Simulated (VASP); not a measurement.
# Sn: results and run times by method

The system is a periodic cell of composition Sn. A run at the HSE06 level (1 atom, 1×1×1 k mesh) took 25 min in VASP, with 1 MPI rank on an Intel Xeon.

Cell: 1 atom, edges of 14.000, 14.400 and 14.800 Å, angles of 90°. Single points with populations, run with VASP 6.6.1. Settings: a 1×1×1 k mesh; spin-polarised; symmetry off. Hardware for each run: 1 MPI rank on an Intel Xeon.

| Method | Basis | Gap (eV) | Net moment (μB) | Wall time |
| --- | --- | --- | --- | --- |
| PBE | PAW (Sn_d), 400 eV | 0.03 | 2.00 | 9.5 min |
| r²SCAN | PAW (Sn_d), 440 eV | none | 2.00 | 14 min |
| HSE06 | PAW (Sn_d), 400 eV | 1.06 | 2.00 | 25 min |
| PBE0 | PAW (Sn_d), 400 eV | 1.83 | 2.00 | 26 min |

With matching settings and hardware, PBE0 took about 2.8 times as long as PBE. No ratio to PBE is drawn for r²SCAN, since the runs differ in settings. From PBE to HSE06 the gap goes from 0.03 to 1.06 eV. The times of r²SCAN, HSE06 and PBE0 include a first step with PBE, which took 5.0 min, 8.8 min and 9.0 min.

Each step of the HSE06 run was launched with `mpirun -np 1 vasp_gam > vasp.out`.

Each time is the wall time of a single run on a shared host, where other jobs can slow it. Gaps lie between the cell's highest filled and lowest empty level on the k mesh. Results belong to these settings; their convergence is not shown here.
